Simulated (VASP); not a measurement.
# CsMn2S2 at 2 levels of theory: results, times and hardware

The system is a crystal of composition CsMn2S2. A run at the r²SCAN level (5 atoms, 5×5×5 k mesh) needed 3.4 min in VASP, with 1 MPI rank on an Intel Xeon. Every run below took under five minutes.

Cell: 5 atoms, space group I4/mmm, edges of 3.982, 3.982 and 7.779 Å, angles of 75.2°, 75.2° and 90°, 23.00 Å³ per atom. Single points with forces, stress and fields on a grid, computed with VASP 6.6.1. Settings: no spin polarisation. Each one ran with 1 MPI rank on an Intel Xeon.
- RPBE (plane waves to 500 eV with PAW (Cs_sv, Mn_pv, S); 8×8×8 mesh): 2.5 min; no gap, pressure −11.4 GPa, largest force 4.278 eV/Å
- r²SCAN (plane waves to 550 eV with PAW (Cs_sv, Mn_pv, S); 5×5×5 mesh): 3.4 min; no gap, pressure −14.7 GPa, largest force 4.449 eV/Å

No ratio is drawn from the two times, since the runs differ in settings. The forces show that the atoms are well away from equilibrium. The time of r²SCAN includes a first step with PBE, which took 56 s.

Each step of the r²SCAN run was launched with `mpirun -np 1 vasp_std > vasp.out`.

Each time is the wall time of a single run on a shared host, where other jobs can slow it. The results hold for the settings shown, and need not be converged.
